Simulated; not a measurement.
# CH4AlFO: results and run times by method

CH4AlFO (SMILES C=[O+][AlH2-][F]) has 8 atoms, and is taken here as neutral and with spin multiplicity 1. A run at the r²SCAN-D4/def2-SVP level (80 basis functions) finished in 1.1 s, on 2 threads of an Arm Neoverse V1. Every run below took under ten seconds.

Neighbour distances include: Al–F 1.66 Å, Al–O 1.79 Å, C–O 1.22 Å, Al–H 1.55 Å. Single points, computed with an electronic-structure code. Hardware for each run: 2 threads of an Arm Neoverse V1.

| Method | Basis | Energy (hartree) | Wall time | Notes |
| --- | --- | --- | --- | --- |
| r²SCAN-D4 | def2-SVP (80 functions) | −457.66480 | 1.1 s | no search from other starts |
| HF | STO-3G (28 functions) | −450.60429 | 0.10 s |  |

No ratio is drawn from the two times, since the runs differ in settings.

The r²SCAN-D4/def2-SVP run was launched with `dft run input.yaml --threads 2 --pin off --max-ram 4350MiB --events-out events.jsonl --progress --plain --runs-dir runs`.

Each time is the wall time of a single run on a host shared with other jobs, which makes it rough. The times of the program are those of a development build of December 2026. Unless noted, its times include a search for a lower state from other starts. Results belong to these settings; their convergence is not shown here.
